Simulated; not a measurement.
# What PBEsol and r²SCAN cost for K2PtTe2

The system is a crystal of composition K2PtTe2. A relaxation of cell and atoms at the r²SCAN+rVV10 level (10 atoms, 6×6×2 k mesh) took 3.2 min, on 4 threads of an Arm Neoverse V2.

Starting cell: 10 atoms, space group P6_3/mmc, edges of 4.857, 4.857 and 19.055 Å, angles of 90°, 90° and 120°, 38.93 Å³ per atom. Relaxation of cell and atoms, run with an electronic-structure code. Further output: fields on a grid. Settings: plane waves to 500 eV with PAW; a 6×6×2 k mesh; no spin polarisation. r²SCAN+rVV10 took 3.2 min on 4 threads of an Arm Neoverse V2. Result: relaxed volume 38.27 Å³/atom, no gap.

Starting cell: 10 atoms, space group P6_3/mmc, edges of 4.455, 4.455 and 19.006 Å, angles of 90°, 90° and 120°, 32.66 Å³ per atom. Relaxation of cell and atoms, computed with an electronic-structure code. Settings: plane waves to 420 eV with PAW; a 6×6×2 k mesh; no spin polarisation. PBEsol took 74 s on 4 threads of an Arm Neoverse V2. Result: relaxed volume 38.93 Å³/atom, no gap.

The r²SCAN+rVV10 run was launched with `dft run input.yaml --threads 4 --pin off --max-ram 4608MiB --backend cpu --events-out ev --progress --plain --runs-dir out`.

Each time is the wall time of a single run on a host shared with other jobs, which makes it rough. The times of the program are those of a development build of December 2026. The results hold for the settings shown, and need not be converged.
